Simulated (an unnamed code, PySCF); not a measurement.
# How long does CCSD(T) take for C4H5Cl?

C4H5Cl (SMILES C#CCCCl) has 10 atoms, and is taken here as neutral and with spin multiplicity 1. A run at the CCSD(T)/def2-TZVPP level (236 basis functions) finished in 1.8 min in the unnamed code, on 4 threads of an Arm Neoverse V1.

Neighbour distances: C–Cl 1.78 Å, C–C 1.20 to 1.52 Å, C–H 1.06 to 1.09 Å. Single points, run with the unnamed code. Each run used 4 threads of an Arm Neoverse V1.

| Method | Basis | Energy (hartree) | Correlation energy (hartree) | HOMO–LUMO gap (eV) | Dipole (D) | Wall time | Notes |
| --- | --- | --- | --- | --- | --- | --- | --- |
| PBE-D4 | def2-TZVPP (236 functions) | −615.24402 | – | 6.05 | 1.23 | 2.4 s | also forces |
| r²SCAN-D4 | def2-TZVPP (236 functions) | −615.50957 | – | 6.56 | 1.34 | 4.6 s | also forces |
| B3LYP-D4 | def2-TZVPP (236 functions) | −615.67042 | – | 7.82 | 1.32 | 4.3 s | also forces |
| PBE0-D4 | def2-TZVPP (236 functions) | −615.29771 | – | 8.32 | – | 2.5 s |  |
| ωB97X-V | def2-TZVPP (236 functions) | −615.52306 | – | 12.92 | – | 7.0 s |  |
| B2PLYP | def2-TZVPP (236 functions) | −615.36687 | – | – | – | 5.0 s | 9 frozen orbitals |
| MP2 | def2-QZVPP (448 functions) | −614.80256 | −0.89277 | – | – | 20 s | 9 frozen orbitals |
| CCSD(T) | def2-TZVPP (236 functions) | −614.80458 | −0.91423 | – | – | 1.8 min | 9 frozen orbitals |

With matching settings and hardware, r²SCAN-D4/def2-TZVPP took about 1.9 times as long as PBE-D4/def2-TZVPP, and B3LYP-D4/def2-TZVPP about 1.8 times. No ratio to PBE-D4/def2-TZVPP is drawn for the other higher levels, since the runs differ in settings.

Neighbour distances: C–Cl 1.78 Å, C–C 1.20 to 1.52 Å, C–H 1.06 to 1.09 Å. NMR calculations, computed with PySCF 2.14.0 (with in-house routines). Settings: pcSseg-2 (257 functions); density fitting. Each one ran with 1 thread of an Arm Neoverse V2.

| Method | Mean C shielding (ppm) | Mean H shielding (ppm) | HOMO–LUMO gap (eV) |
| --- | --- | --- | --- |
| KT3 | 128.0 | 28.77 | 5.96 |
| B97-2 | 126.8 | 28.87 | 7.92 |

The CCSD(T)/def2-TZVPP run was launched with `dft run in.yaml --threads 4 --pin off --events-out ev --progress --plain --max-ram 10444MiB`.

Each time is the wall time of a single run on a host shared with other jobs, which makes it rough. The unnamed code was a development build of December 2026, and later builds may differ in speed. Unless noted, its times include a search for a lower state from other starts. Results belong to these settings; their convergence is not shown here.
